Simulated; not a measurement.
# Na3Cl3 at 8 levels of theory: results, times and hardware

Na3Cl3 has 6 atoms, and is taken here with a charge of −1 and with spin multiplicity 2. A run at the CCSD(T)/def2-SVPD level (135 basis functions) finished in 86 s, on 4 threads of an Intel Xeon Platinum 8488C (Sapphire Rapids), building on an earlier run. Every run below took under five minutes.

Neighbour distances: Na–Cl 2.47 to 2.62 Å. Single points, computed with an electronic-structure code. Settings: unrestricted; no search from other starts. Each one ran with 4 threads of an Intel Xeon Platinum 8488C (Sapphire Rapids).

| Method | Basis | Energy (hartree) | Correlation energy (hartree) | Wall time | Notes |
| --- | --- | --- | --- | --- | --- |
| PBE-D4 | def2-TZVPD (243 functions) | −1866.96054 | – | 6.5 s | started from an earlier run; also forces |
| r²SCAN-D4 | def2-TZVPD (243 functions) | −1867.69561 | – | 11 s | started from an earlier run |
| HF | STO-3G (54 functions) | −1843.39313 | – | 0.30 s |  |
| BHLYP-D4 | def2-TZVPD (243 functions) | −1867.86235 | – | 14 s | started from an earlier run |
| HSE06-D4 | def2-TZVPD (243 functions) | −1867.07924 | – | 14 s | started from an earlier run |
| PBE0-D4 | def2-TZVPD (243 functions) | −1867.11784 | – | 15 s | started from an earlier run |
| MP2 | def2-TZVPD (243 functions) | −1865.55401 | −1.09371 | 9.5 s | 18 frozen orbitals; started from an earlier run |
| CCSD(T) | def2-SVPD (135 functions) | −1864.37929 | −0.52717 | 86 s | 18 frozen orbitals; started from an earlier run |

No ratio to PBE-D4/def2-TZVPD is drawn for the higher levels, since the runs differ in settings. The highest filled level lies above zero in at least one run, where the extra charge is then held only by the finite basis.

The CCSD(T)/def2-SVPD run was launched with `dft run in.yaml --threads 4 --pin off --events-out ev --progress --plain --max-ram 4787MiB`.

Each time is the wall time of a single run on a shared host, where other jobs can slow it. The program was a development build of December 2026, and later builds may differ in speed. Results belong to these settings; their convergence is not shown here.
